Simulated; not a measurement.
# The cost of calculations on NH3O2

NH3O2 (SMILES [O-][NH2+]O) has 6 atoms, and is taken here as neutral and with spin multiplicity 1. A run at the CCSD(T)/def2-TZVPP level (135 basis functions) took 36 s, on 1 thread of an Intel Xeon at 2.5 GHz (Skylake/Cascade Lake).

Neighbour distances: N–O 1.25 to 1.52 Å, O–H 0.97 Å, N–H 1.05 Å. Single points, run with an electronic-structure code. Each one ran with 1 thread of an Intel Xeon at 2.5 GHz (Skylake/Cascade Lake).

| Method | Basis | Energy (hartree) | Wall time | Notes |
| --- | --- | --- | --- | --- |
| r²SCAN-D4 | def2-SVP (57 functions) | −206.60208 | 2.1 s | no search from other starts |
| HF | STO-3G (18 functions) | −202.95270 | 0.37 s |  |

No cost ratio is given, since the runs differ in settings.

Another geometry was used too. Neighbour distances: N–O 1.26 to 1.55 Å, O–H 0.97 Å, N–H 1.04 Å. Single point, computed with an electronic-structure code. Settings: def2-TZVPP (135 functions). CCSD(T) (3 frozen orbitals) took 36 s on 1 thread of an Intel Xeon at 2.5 GHz (Skylake/Cascade Lake). Result: energy −206.60415 hartree, correlation energy −0.75269 hartree.

The CCSD(T)/def2-TZVPP run was launched with `dft run input.yaml --threads 1 --pin off --max-ram 2610MiB --events-out events.jsonl --progress --plain --runs-dir runs`.

Times are wall-clock times, each measured once on a shared host, where other jobs can slow it. The times of the program are those of a development build of December 2026. Unless noted, its times include a search for a lower state from other starts. Results belong to these settings; their convergence is not shown here.
